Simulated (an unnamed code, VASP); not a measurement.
# What r²SCAN cost for W2Si4

The system is a slab of composition W2Si4. A run at the r²SCAN+rVV10 level (6 atoms, 12×12×1 k mesh) finished in 23 s in the unnamed code, on 2 threads of an Intel Xeon 6975P-C (Granite Rapids).

Starting cell: 6 atoms, edges of 3.229, 3.229 and 20.532 Å, angles of 90°. Relaxation of the atoms, computed with VASP 6.6.1. Settings: plane waves to 450 eV with PAW (Si, W_sv); a 12×12×1 k mesh; no spin polarisation; PBE, with 1 MPI rank on an Intel Xeon. Result: no gap.

Another structure of this composition: 6 atoms, edges of 3.203, 3.203 and 25.032 Å, angles of 90°. Single point with forces, run with the unnamed code. Settings: plane waves to 500 eV with PAW; a 12×12×1 k mesh; no spin polarisation. r²SCAN+rVV10 took 23 s on 2 threads of an Intel Xeon 6975P-C (Granite Rapids). Result: no gap, largest force 1.114 eV/Å.

The forces show that the atoms are well away from equilibrium.

The r²SCAN+rVV10 run was launched with `dft run input.yaml --threads 2 --pin off --max-ram 5120MiB --backend cpu --events-out ev --progress --plain --runs-dir out`.

Times are wall-clock times, each measured once on a shared host, where other jobs can slow it. The unnamed code was a development build of December 2026, and later builds may differ in speed. Results belong to these settings; their convergence is not shown here.
